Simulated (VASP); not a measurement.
Mn3IrN: results and run times by method

The system is a crystal of composition Mn3IrN. A run at the PBE0 level (5 atoms, 3×3×3 k mesh) took 27 min in VASP, with 4 MPI ranks on an Intel Xeon Platinum 8375C (Ice Lake).

Cell: 5 atoms, space group Pm-3m, edges of 3.913 Å, angles of 90°, 11.98 Å³ per atom. Single points with populations, computed with VASP 6.6.1. Settings: spin-polarised.

Method  Basis                       k mesh    Gap (eV)  Pressure (GPa)  Net moment (μB)  Wall time  Hardware                                               Notes
PBE     PAW (Ir, Mn_pv, N), 600 eV  7×7×7     none      −2.8            8.82             98 s       1 MPI rank, Intel Xeon Platinum 8259CL (Cascade Lake)  also fields on a grid
r²SCAN  PAW (Ir, Mn_pv, N), 660 eV  10×10×10  none      3.3             10.33            21 min     1 MPI rank, AMD EPYC (Zen 4)

No ratio is drawn from the two times, since the runs differ in hardware and settings. The time of r²SCAN includes a first step with PBE, which took 6.0 min.

Another cell: 5 atoms, space group Pm-3m, edges of 3.890 Å, angles of 90°, 11.77 Å³ per atom. Single point with populations, run with VASP 6.6.1. Settings: plane waves to 520 eV with PAW (Ir, Mn_pv, N); a 3×3×3 k mesh; spin-polarised. PBE0 took 27 min with 4 MPI ranks on an Intel Xeon Platinum 8375C (Ice Lake). Result: no gap, pressure 12.4 GPa, net moment 3.58 μB.

The time of PBE0 includes a first step with PBE, which took 18 s.

Each step of the PBE0 run was launched with:
    mpirun -np 4 vasp_std > vasp.out

Times are wall-clock times, each measured once on a host shared with other jobs, which makes it rough. The 3×3×3 mesh is coarse, and a denser one would cost more. Results belong to these settings; their convergence is not shown here.
